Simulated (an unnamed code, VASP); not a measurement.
# How long does HSE06 take for IrCdF6?

The system is a crystal of composition IrCdF6. A run at the HSE06 level (8 atoms, 3×3×3 k mesh) needed 65 min in VASP, with 1 MPI rank on an Intel Xeon Platinum 8488C (Sapphire Rapids).

Starting cell: 8 atoms, space group R-3, edges of 5.100, 5.100 and 5.679 Å, angles of 63.3°, 116.7° and 120°, 13.67 Å³ per atom. Relaxation of cell and atoms, run with the unnamed code. Settings: plane waves to 500 eV with PAW; a 4×4×4 k mesh; no spin polarisation; r²SCAN. Result: relaxed volume 13.90 Å³/atom, no gap.

Another cell: 8 atoms, space group R-3, edges of 5.083, 5.083 and 5.626 Å, angles of 63.1°, 116.9° and 120°, 13.43 Å³ per atom. Single point with forces, stress and fields on a grid, run with VASP 6.6.1. Settings: plane waves to 520 eV with PAW (Cd, F, Ir); a 3×3×3 k mesh; no spin polarisation. HSE06 took 65 min with 1 MPI rank on an Intel Xeon Platinum 8488C (Sapphire Rapids). Result: no gap, pressure −2.4 GPa, largest force 3.471 eV/Å.

The forces show that the atoms are well away from equilibrium. The time of HSE06 includes a first step with PBE, which took 39 s. A busy host probably lengthened the run of HSE06.

Each step of the HSE06 run was launched with `mpirun -np 1 vasp_std > vasp.out`.

Each time is the wall time of a single run on a shared host, where other jobs can slow it. The 3×3×3 mesh is coarse, and a denser one would cost more. Results belong to these settings; their convergence is not shown here.
